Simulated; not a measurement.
# How long does CCSD(T) take for BSi3NH10?

BSi3NH10 (SMILES [NH2+]=[SiH][BH2-][SiH2][SiH3]) has 15 atoms, and is taken here as neutral and with spin multiplicity 1. A run at the CCSD(T)/def2-SVP level (132 basis functions) finished in 26 s, on 2 threads of an Intel Xeon at 2.5 GHz (Skylake/Cascade Lake). Every run below took under a minute.

Neighbour distances include: Si–Si 2.36 Å, Si–N 1.70 Å, B–Si 1.90 to 2.07 Å, Si–H 1.50 Å. Single points, run with an electronic-structure code. Each one ran with 2 threads of an Intel Xeon at 2.5 GHz (Skylake/Cascade Lake).
- MP2 (def2-TZVPP, 328 functions; 17 frozen orbitals): 26 s; energy −952.51471 hartree, correlation energy −0.72019 hartree
- CCSD(T) (def2-SVP, 132 functions; 17 frozen orbitals): 26 s; energy −952.07415 hartree, correlation energy −0.68299 hartree

No cost ratio is given, since the runs differ in settings.

The CCSD(T)/def2-SVP run was launched with `dft run input.yaml --threads 2 --pin off --max-ram 5220MiB --events-out events.jsonl --progress --plain --runs-dir runs`.

Each time is the wall time of a single run on a shared host, where other jobs can slow it. The program was a development build of December 2026, and later builds may differ in speed. Unless noted, its times include a search for a lower state from other starts. Results belong to these settings; their convergence is not shown here.
